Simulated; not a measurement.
# Timings for BSnH4OCl: HF and r²SCAN

BSnH4OCl has 8 atoms, and is taken here as neutral and with spin multiplicity 1. A run at the r²SCAN-D4/def2-SVP level (92 basis functions) needed 5.4 s, on 1 thread of an Intel Xeon at 2.5 GHz (Skylake/Cascade Lake). Every run below took under ten seconds.

Neighbour distances: Sn–Cl 2.40 Å, Sn–O 2.04 Å, O–H 0.96 Å, B–H 1.17 Å. No bond of normal length joins BH3 and SnHOCl, which come within 2.92 Å. Single points, run with an electronic-structure code. Each one ran with 1 thread of an Intel Xeon at 2.5 GHz (Skylake/Cascade Lake).
- r²SCAN-D4 (def2-SVP, 92 functions; no search from other starts; core potential): 5.4 s; energy −776.77292 hartree, HOMO–LUMO gap 3.97 eV
- HF (STO-3G, 50 functions): 2.3 s; energy −6518.43127 hartree

No ratio is drawn from the two times, since the runs differ in settings.

The r²SCAN-D4/def2-SVP run was launched with `dft run input.yaml --threads 1 --pin off --max-ram 2610MiB --events-out events.jsonl --progress --plain --runs-dir runs`.

Each time is the wall time of a single run on a host shared with other jobs, which makes it rough. The program was a development build of December 2026, and later builds may differ in speed. Unless noted, its times include a search for a lower state from other starts. The results hold for the settings shown, and need not be converged.
